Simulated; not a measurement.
# How long does CCSD(T) take for C2H4ClNO?

C2H4ClNO (SMILES COC(=N)Cl) has 9 atoms, and is taken here as neutral and with spin multiplicity 1. A run at the CCSD(T)/def2-TZVPP level (222 basis functions) needed 3.5 min, on 2 threads of an Arm Neoverse V1. Every run below took under five minutes.

Neighbour distances include: C–Cl 1.73 Å, C–O 1.34 to 1.42 Å, C–N 1.25 Å, N–H 1.02 Å. Single points, computed with an electronic-structure code. Each run used 2 threads of an Arm Neoverse V1.

| Method | Basis | Energy (hartree) | Correlation energy (hartree) | HOMO–LUMO gap (eV) | Dipole (D) | Wall time | Notes |
| --- | --- | --- | --- | --- | --- | --- | --- |
| BLYP-D4 | def2-TZVPP (222 functions) | −668.82552 | – | 6.01 | – | 4.0 s |  |
| revPBE-D4 | def2-TZVPP (222 functions) | −668.75093 | – | 6.06 | – | 3.6 s |  |
| B97M-V | def2-TZVPP (222 functions) | −668.72259 | – | 6.87 | – | 15 s |  |
| r²SCAN-D4 | def2-TZVPP (222 functions) | −668.73171 | – | 6.62 | 3.63 | 9.0 s | also forces |
| HSE06-D4 | def2-TZVPP (222 functions) | −668.47179 | – | 7.80 | – | 6.5 s |  |
| PBE0-D4 | def2-TZVPP (222 functions) | −668.49028 | – | 8.59 | – | 6.5 s |  |
| r²SCAN0-D4 | def2-TZVPP (222 functions) | −668.69703 | – | 8.93 | – | 9.5 s |  |
| B2PLYP | def2-TZVPP (222 functions) | −668.58189 | – | – | – | 12 s | 9 frozen orbitals |
| MP2 | def2-QZVPP (418 functions) | −667.99992 | −1.03034 | – | – | 46 s | 9 frozen orbitals |
| RPA@PBE | def2-TZVPP (222 functions) | −668.40463 | −1.51697 | – | – | 7.5 s | 9 frozen orbitals |
| CCSD(T) | def2-TZVPP (222 functions) | −667.97910 | −1.03180 | – | – | 3.5 min | 9 frozen orbitals |

At the same numerical settings on the same kind of machine, B2PLYP/def2-TZVPP took about 2.9 times as long as BLYP-D4/def2-TZVPP, RPA@PBE/def2-TZVPP about 1.9 times and CCSD(T)/def2-TZVPP about 53 times. No ratio to BLYP-D4/def2-TZVPP is drawn for r²SCAN-D4/def2-TZVPP or MP2/def2-QZVPP, since the runs differ in settings.

The CCSD(T)/def2-TZVPP run was launched with `dft run in.yaml --threads 2 --pin off --events-out ev --progress --plain --max-ram 4352MiB`.

Times are wall-clock times, each measured once on a shared host, where other jobs can slow it. The program was a development build of December 2026, and later builds may differ in speed. Unless noted, its times include a search for a lower state from other starts. Results belong to these settings; their convergence is not shown here.
